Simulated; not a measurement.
How long does r²SCAN0 take for Na3Cl3?

Na3Cl3 has 6 atoms, and is taken here with a charge of +2 and with spin multiplicity 1. A run at the r²SCAN0/def2-mTZVP level (108 basis functions) took 69 s, on 4 threads of an Intel Xeon at 2.5 GHz. Every run below took under five minutes.

Neighbour distances: Na–Cl 2.58 to 2.71 Å, Na–Na 3.64 to 4.04 Å. Single points, run with an electronic-structure code. Each run used 4 threads of an Intel Xeon at 2.5 GHz.

Method   Basis                        Energy (hartree)  Wall time  Notes
wPBEh    def2-mTZVPP (123 functions)  −1866.36715       29 s
r²SCAN0  def2-mTZVP (108 functions)   −1866.80564       69 s       also forces

No cost ratio is given, since the runs differ in settings.

The r²SCAN0/def2-mTZVP run was launched with:
    dft run in.yaml --threads 4 --pin off --events-out ev --progress --plain --max-ram 4787MiB

Each time is the wall time of a single run on a shared host, where other jobs can slow it. The program was a development build of December 2026, and later builds may differ in speed. Unless noted, its times include a search for a lower state from other starts. The results hold for the settings shown, and need not be converged.
